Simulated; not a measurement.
# CH2SiSn: results and run times by method

CH2SiSn (SMILES C=[Si]=[Sn]) has 5 atoms, and is taken here as neutral and with spin multiplicity 1. A run at the r²SCAN-D4/def2-SVP level (68 basis functions) needed 3.3 s, on 1 thread of an Arm Neoverse N1.

Neighbour distances: Sn–Si 2.39 Å, Si–C 1.77 Å, C–H 1.08 Å. Single points, run with an electronic-structure code. Each run used 1 thread of an Arm Neoverse N1.
- r²SCAN-D4 (def2-SVP, 68 functions; no search from other starts; core potential): 3.3 s; energy −542.91446 hartree
- HF (STO-3G, 43 functions): 1.4 s; energy −6287.24809 hartree

No cost ratio is given, since the runs differ in settings.

The r²SCAN-D4/def2-SVP run was launched with `dft run input.yaml --threads 1 --pin off --max-ram 2610MiB --events-out events.jsonl --progress --plain --runs-dir runs`.

Each time is the wall time of a single run on a shared host, where other jobs can slow it. The times of the program are those of a development build of December 2026. Unless noted, its times include a search for a lower state from other starts. The results hold for the settings shown, and need not be converged.
